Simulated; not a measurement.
# What r²SCAN and CCSD(T) cost for C5H9F2N

C5H9F2N (SMILES NC1CCC1C(F)F) has 17 atoms, and is taken here as neutral and with spin multiplicity 1. A run at the CCSD(T)/def2-SVP level (157 basis functions) took 63 s, on 4 threads of an Arm Neoverse V1. Every run below took under five minutes.

Neighbour distances include: C–F 1.37 to 1.38 Å, C–N 1.44 Å, C–C 1.51 to 1.57 Å, N–H 1.03 Å. Single points, run with an electronic-structure code. Each run used 4 threads of an Arm Neoverse V1.
- MP2 (def2-TZVPP, 374 functions; 8 frozen orbitals): 12 s; energy −449.60983 hartree, correlation energy −1.55191 hartree
- CCSD(T) (def2-SVP, 157 functions; 8 frozen orbitals): 63 s; energy −448.86350 hartree, correlation energy −1.33057 hartree

No ratio is drawn from the two times, since the runs differ in settings.

Another geometry was used too. Neighbour distances include: C–F 1.35 to 1.36 Å, C–N 1.44 Å, C–C 1.51 to 1.55 Å, N–H 1.01 Å. Single point, computed with an electronic-structure code. Settings: def2-SVP (157 functions); no search from other starts. r²SCAN-D4 took 2.2 s on 4 threads of an Arm Neoverse V1. Result: energy −449.78630 hartree.

The CCSD(T)/def2-SVP run was launched with `dft run input.yaml --threads 4 --pin off --max-ram 7830MiB --events-out events.jsonl --progress --plain --runs-dir runs`.

Times are wall-clock times, each measured once on a shared host, where other jobs can slow it. The times of the program are those of a development build of December 2026. Unless noted, its times include a search for a lower state from other starts. Results belong to these settings; their convergence is not shown here.
